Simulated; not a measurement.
# Mn3Cu: results and run times by method

The system is a crystal of composition Mn3Cu. A run at the r²SCAN level (4 atoms, 12×12×12 k mesh) needed 6.5 s, on 1 thread of an AMD EPYC 9R45 (Zen 5). Every run below took under ten seconds.

Cell: 4 atoms, space group Fm-3m, edges of 4.129 Å, angles of 60°, 12.44 Å³ per atom. Single points with forces and stress, computed with an electronic-structure code. Settings: a 12×12×12 k mesh; no spin polarisation.

| Method | Basis | Gap (eV) | Pressure (GPa) | Wall time | Hardware |
| --- | --- | --- | --- | --- | --- |
| PBE | PAW, 420 eV | none | −21.5 | 3.5 s | 1 thread, Intel Xeon 6975P-C (Granite Rapids) |
| r²SCAN | PAW, 500 eV | none | −28.2 | 6.5 s | 1 thread, AMD EPYC 9R45 (Zen 5) |

No cost ratio is given, since the runs differ in hardware and settings.

The r²SCAN run was launched with `dft run input.yaml --threads 1 --pin off --max-ram 2560MiB --backend cpu --events-out ev --progress --plain --runs-dir out`.

Times are wall-clock times, each measured once on a host shared with other jobs, which makes it rough. The program was a development build of December 2026, and later builds may differ in speed. Results belong to these settings; their convergence is not shown here.
